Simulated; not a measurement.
# The cost of calculations on AlSnH3OBr

AlSnH3OBr (SMILES [OH][Al]([Br])[SnH2]) has 7 atoms, and is taken here as neutral and with spin multiplicity 2. A run at the CCSD(T)/def2-SVP level (105 basis functions) took 46 s, on 2 threads of an Arm Neoverse V2. Every run below took under a minute.

Neighbour distances include: Al–Sn 2.61 Å, Al–Br 2.26 Å, Al–O 1.70 Å, Sn–H 1.72 Å. Single points, computed with an electronic-structure code. Settings: unrestricted; core potential. Each run used 2 threads of an Arm Neoverse V2.
- MP2 (def2-TZVPP, 213 functions; 19 frozen orbitals): 9.6 s; energy −3105.35651 hartree, correlation energy −0.89762 hartree
- CCSD(T) (def2-SVP, 105 functions; 19 frozen orbitals): 46 s; energy −3104.56389 hartree, correlation energy −0.61463 hartree

No ratio is drawn from the two times, since the runs differ in settings.

The CCSD(T)/def2-SVP run was launched with `dft run input.yaml --threads 2 --pin off --max-ram 4350MiB --events-out events.jsonl --progress --plain --runs-dir runs`.

Each time is the wall time of a single run on a host shared with other jobs, which makes it rough. The program was a development build of December 2026, and later builds may differ in speed. Unless noted, its times include a search for a lower state from other starts. Results belong to these settings; their convergence is not shown here.
